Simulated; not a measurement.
# BH3BrF: results and run times by method

BH3BrF has 6 atoms, and is taken here as neutral and with spin multiplicity 1. A run at the CCSD(T)/def2-TZVPP level (152 basis functions) needed 42 s, on 2 threads of an Arm Neoverse V1.

Neighbour distances: B–Br 1.93 Å, F–H 0.93 Å, B–H 1.19 Å. No bond of normal length joins BH2Br and HF, which come within 2.25 Å. Single points, run with an electronic-structure code. Hardware for each run: 2 threads of an Arm Neoverse V1.

| Method | Basis | Energy (hartree) | Correlation energy (hartree) | HOMO–LUMO gap (eV) | Wall time | Notes |
| --- | --- | --- | --- | --- | --- | --- |
| LDA | def2-TZVPP (152 functions) | −2696.20351 | – | – | 1.0 s |  |
| PBE-D4 | def2-TZVPP (152 functions) | −2700.18804 | – | – | 1.9 s |  |
| B97M-V | def2-TZVPP (152 functions) | −2700.22631 | – | – | 9.0 s |  |
| r²SCAN-D4 | def2-TZVPP (152 functions) | −2700.64137 | – | – | 3.8 s |  |
| HF | STO-3G (31 functions) | −2668.79912 | – | – | 0.15 s |  |
| B3LYP-D4 | def2-TZVPP (152 functions) | −2700.76064 | – | – | 2.5 s |  |
| PBE0-D4 | def2-TZVPP (152 functions) | −2700.28634 | – | 6.93 | 2.4 s |  |
| ωB97M-V | def2-TZVPP (152 functions) | −2700.52642 | – | – | 8.5 s |  |
| PBE-QIDH | def2-TZVPP (152 functions) | −2699.96305 | – | – | 4.3 s | 11 frozen orbitals |
| MP2 | def2-QZVPP (293 functions) | −2699.41552 | −1.00747 | – | 13 s | 11 frozen orbitals |
| RPA@PBE | def2-TZVPP (152 functions) | −2699.34219 | −1.02768 | – | 3.7 s | 11 frozen orbitals |
| CCSD(T) | def2-TZVPP (152 functions) | −2699.05107 | −0.69810 | – | 42 s | 11 frozen orbitals |

On like hardware and at like settings, PBE-QIDH/def2-TZVPP took about 2.3 times as long as PBE-D4/def2-TZVPP, RPA@PBE/def2-TZVPP about 2.0 times and CCSD(T)/def2-TZVPP about 23 times. No ratio to PBE-D4/def2-TZVPP is drawn for MP2/def2-QZVPP, since the runs differ in settings.

The CCSD(T)/def2-TZVPP run was launched with `dft run in.yaml --threads 2 --pin off --events-out ev --progress --plain --max-ram 4352MiB`.

Each time is the wall time of a single run on a host shared with other jobs, which makes it rough. The program was a development build of December 2026, and later builds may differ in speed. Unless noted, its times include a search for a lower state from other starts. The results hold for the settings shown, and need not be converged.
